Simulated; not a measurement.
# How long does CCSD(T) take for CH2Cl2F2Ge?

CH2Cl2F2Ge (SMILES [F][Ge]([F])([Cl])[CH2]Cl) has 8 atoms, and is taken here as neutral and with spin multiplicity 1. A run at the CCSD(T)/def2-SVP level (120 basis functions) took 13 s, on 2 threads of an Intel Xeon 6975P-C (Granite Rapids).

Neighbour distances include: Ge–Cl 2.13 Å, Ge–F 1.73 Å, Ge–C 1.95 Å, C–Cl 1.79 Å. Single points, run with an electronic-structure code. Hardware for each run: 2 threads of an Intel Xeon 6975P-C (Granite Rapids).
- PBE0 (def2-SVPD, 174 functions; also forces): 4.8 s; energy −3235.01996 hartree, HOMO–LUMO gap 7.79 eV, dipole 2.54 D
- MP2 (def2-TZVPP, 253 functions; 22 frozen orbitals): 6.9 s; energy −3233.83261 hartree, correlation energy −1.29119 hartree
- CCSD(T) (def2-SVP, 120 functions; 22 frozen orbitals): 13 s; energy −3232.70238 hartree, correlation energy −1.05095 hartree

No ratio to PBE0/def2-SVPD is drawn for MP2/def2-TZVPP or CCSD(T)/def2-SVP, since the runs differ in settings.

Another geometry was used too. Neighbour distances include: Ge–Cl 2.09 Å, Ge–F 1.74 to 1.75 Å, Ge–C 2.03 Å, C–Cl 1.76 Å. Single point, run with an electronic-structure code. Settings: def2-SVP (120 functions); no search from other starts. r²SCAN-D4 took 1.7 s on 2 threads of an Intel Xeon 6975P-C (Granite Rapids). Result: energy −3235.61135 hartree, HOMO–LUMO gap 5.65 eV.

The CCSD(T)/def2-SVP run was launched with `dft run input.yaml --threads 2 --pin off --max-ram 4350MiB --events-out events.jsonl --progress --plain --runs-dir runs`.

Times are wall-clock times, each measured once on a host shared with other jobs, which makes it rough. The program was a development build of December 2026, and later builds may differ in speed. Unless noted, its times include a search for a lower state from other starts. The results hold for the settings shown, and need not be converged.
